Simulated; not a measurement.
# How long does CCSD(T) take for CH5AlSiZn?

CH5AlSiZn has 9 atoms, and is taken here as neutral and with spin multiplicity 1. A run at the CCSD(T)/def2-SVP level (106 basis functions) needed 13 s, on 2 threads of an Intel Xeon Platinum 8259CL (Cascade Lake). Every run below took under a minute.

Neighbour distances include: Zn–Si 2.49 Å, Zn–Al 2.75 Å, Si–C 1.89 Å, Al–C 1.97 Å. Single points, computed with an electronic-structure code. Each one ran with 2 threads of an Intel Xeon Platinum 8259CL (Cascade Lake).

| Method | Basis | Energy (hartree) | Correlation energy (hartree) | HOMO–LUMO gap (eV) | Dipole (D) | Wall time | Notes |
| --- | --- | --- | --- | --- | --- | --- | --- |
| PBE0 | def2-TZVPD (219 functions) | −2351.87293 | – | 3.24 | 1.58 | 13 s | also forces |
| MP2 | def2-TZVPP (249 functions) | −2350.60791 | −1.22061 | – | – | 14 s | 16 frozen orbitals |
| CCSD(T) | def2-SVP (106 functions) | −2349.63945 | −0.72641 | – | – | 13 s | 16 frozen orbitals |

No ratio to PBE0/def2-TZVPD is drawn for MP2/def2-TZVPP or CCSD(T)/def2-SVP, since the runs differ in settings.

The CCSD(T)/def2-SVP run was launched with `dft run input.yaml --threads 2 --pin off --max-ram 4350MiB --events-out events.jsonl --progress --plain --runs-dir runs`.

Each time is the wall time of a single run on a host shared with other jobs, which makes it rough. The program was a development build of December 2026, and later builds may differ in speed. Unless noted, its times include a search for a lower state from other starts. The results hold for the settings shown, and need not be converged.
